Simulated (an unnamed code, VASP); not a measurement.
Sn12Ge12 at 3 levels of theory: results, times and hardware

The system is an interface cell of composition Sn12Ge12. A run at the HSE06 level (24 atoms, 4×4×1 k mesh) finished in 32 s in the unnamed code, on one NVIDIA GB300 GPU and 8 threads of an Arm Neoverse V2.

Cell: 24 atoms, edges of 4.624, 4.624 and 41.290 Å, angles of 90°, 90° and 120°. Single points with forces, populations and analysis of states, computed with the unnamed code. Settings: a 4×4×1 k mesh; no spin polarisation. Each one ran with one NVIDIA GB300 GPU and 8 threads of an Arm Neoverse V2.

Method  Basis        Gap (eV)  Largest force (eV/Å)  Wall time
r²SCAN  PAW, 500 eV  none      0.125                 3.4 s
HSE06   PAW, 420 eV  none      0.127                 32 s

No cost ratio is given, since the runs differ in settings.

Another structure of this composition: 24 atoms, edges of 4.013, 4.013 and 47.219 Å, angles of 90°, 90° and 120°. Single point with forces, stress and fields on a grid, computed with VASP 6.6.1. Settings: plane waves to 410 eV with PAW (Ge_d, Sn_d); a 6×6×1 k mesh; no spin polarisation; PBEsol. Result: no gap, largest force 0.047 eV/Å.

The HSE06 run was launched with:
    dft run in.yaml --threads 8 --pin off --max-ram 118750MiB --runs-dir r --events-out ev --progress --plain --backend cuda --devices 0,

Each time is the wall time of a single run on a host shared with other jobs, which makes it rough. Other jobs may have used the GPU too. The unnamed code was a development build of December 2026, and later builds may differ in speed. The results hold for the settings shown, and need not be converged.
